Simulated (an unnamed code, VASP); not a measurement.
# How long does HSE06 take for NaZn15S16?

The system is a supercell of composition NaZn15S16 with a charge of −1 per cell. A run at the HSE06 level (32 atoms, 1×1×1 shifted k mesh) needed 43 s in the unnamed code, on 8 threads of an Intel Xeon Platinum 8175M (Skylake), building on an earlier run.

Cell: 32 atoms, edges of 9.429 Å, angles of 109.5°, 20.16 Å³ per atom. Single points with forces, computed with the unnamed code. Settings: a 1×1×1 shifted k mesh; no spin polarisation. Each run used 8 threads of an Intel Xeon Platinum 8175M (Skylake).
- PBE (plane waves to 550 eV with PAW (an earlier set)): 6.5 s; gap 3.60 eV, largest force 0.007 eV/Å
- r²SCAN (plane waves to 500 eV with PAW (an earlier set)): 8.9 s; gap 4.12 eV, largest force 0.072 eV/Å
- HSE06 (plane waves to 420 eV with PAW (an earlier set); started from an earlier run; also populations and analysis of states): 43 s; largest force 0.014 eV/Å

No ratio to PBE is drawn for r²SCAN or HSE06, since the runs differ in settings. At one k point in this cell, the results of HSE06 may be off.

Another structure of this composition: 32 atoms, edges of 7.622, 7.622 and 12.468 Å, angles of 90°, 90° and 120°, 19.60 Å³ per atom. Single point with forces, stress and field gradients, computed with VASP 6.6.1. Settings: plane waves to 440 eV with PAW (Na_pv, S, Zn); a 3×3×2 k mesh; no spin polarisation. r²SCAN result: largest force 0.101 eV/Å.

The HSE06 run was launched with `dft run input.yaml --threads 8 --pin off --max-ram 19783MiB --backend cpu --events-out ev --progress --plain --runs-dir out`.

Each time is the wall time of a single run on a host shared with other jobs, which makes it rough. The unnamed code was a development build of December 2026, and later builds may differ in speed. Gaps lie between the cell's highest filled and lowest empty level on the k mesh. The 1×1×1 mesh is coarse, and a denser one would cost more. Results belong to these settings; their convergence is not shown here.
